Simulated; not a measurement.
# What LDA and CCSD(T) cost for GaB2H4OF

GaB2H4OF (SMILES [OH][GaH][BH]BF) has 9 atoms, and is taken here as neutral and with spin multiplicity 1. A run at the CCSD(T)/def2-TZVPP level (228 basis functions) finished in 2.8 min, on 4 threads of an Arm Neoverse V1. Every run below took under five minutes.

Neighbour distances include: Ga–O 1.80 Å, Ga–B 2.09 Å, B–F 1.33 Å, B–B 1.66 Å. Single points, run with an electronic-structure code. Each run used 4 threads of an Arm Neoverse V1.

| Method | Basis | Energy (hartree) | Correlation energy (hartree) | HOMO–LUMO gap (eV) | Dipole (D) | Wall time | Notes |
| --- | --- | --- | --- | --- | --- | --- | --- |
| LDA | def2-TZVPP (228 functions) | −2147.35393 | – | 2.48 | – | 1.2 s |  |
| revPBE-D4 | def2-TZVPP (228 functions) | −2151.94916 | – | 2.71 | – | 2.0 s |  |
| B97M-V | def2-TZVPP (228 functions) | −2151.74515 | – | 3.23 | – | 10 s |  |
| r²SCAN-D4 | def2-TZVPP (228 functions) | −2152.02528 | – | 3.20 | 1.54 | 4.4 s | also forces |
| CAM-B3LYP-D4 | def2-TZVPP (228 functions) | −2152.19270 | – | 7.27 | – | 3.4 s |  |
| HSE06-D4 | def2-TZVPP (228 functions) | −2151.63588 | – | 4.03 | – | 3.2 s |  |
| PBE0-D4 | def2-TZVPP (228 functions) | −2151.64797 | – | 4.81 | – | 2.9 s |  |
| PBE-QIDH | def2-TZVPP (228 functions) | −2151.27520 | – | – | – | 5.5 s | 13 frozen orbitals |
| MP2 | def2-QZVPP (437 functions) | −2150.64151 | −1.21134 | – | – | 19 s | 13 frozen orbitals |
| RPA@PBE | def2-TZVPP (228 functions) | −2150.75175 | −1.45211 | – | – | 6.5 s | 13 frozen orbitals |
| CCSD(T) | def2-TZVPP (228 functions) | −2150.34451 | −0.96530 | – | – | 2.8 min | 13 frozen orbitals |

At the same numerical settings on the same kind of machine, PBE-QIDH/def2-TZVPP took about 4.4 times as long as LDA/def2-TZVPP, RPA@PBE/def2-TZVPP about 5.2 times and CCSD(T)/def2-TZVPP about 140 times. No ratio to LDA/def2-TZVPP is drawn for r²SCAN-D4/def2-TZVPP or MP2/def2-QZVPP, since the runs differ in settings.

The CCSD(T)/def2-TZVPP run was launched with `dft run in.yaml --threads 4 --pin off --events-out ev --progress --plain --max-ram 10444MiB`.

Each time is the wall time of a single run on a shared host, where other jobs can slow it. The program was a development build of December 2026, and later builds may differ in speed. Unless noted, its times include a search for a lower state from other starts. Results belong to these settings; their convergence is not shown here.
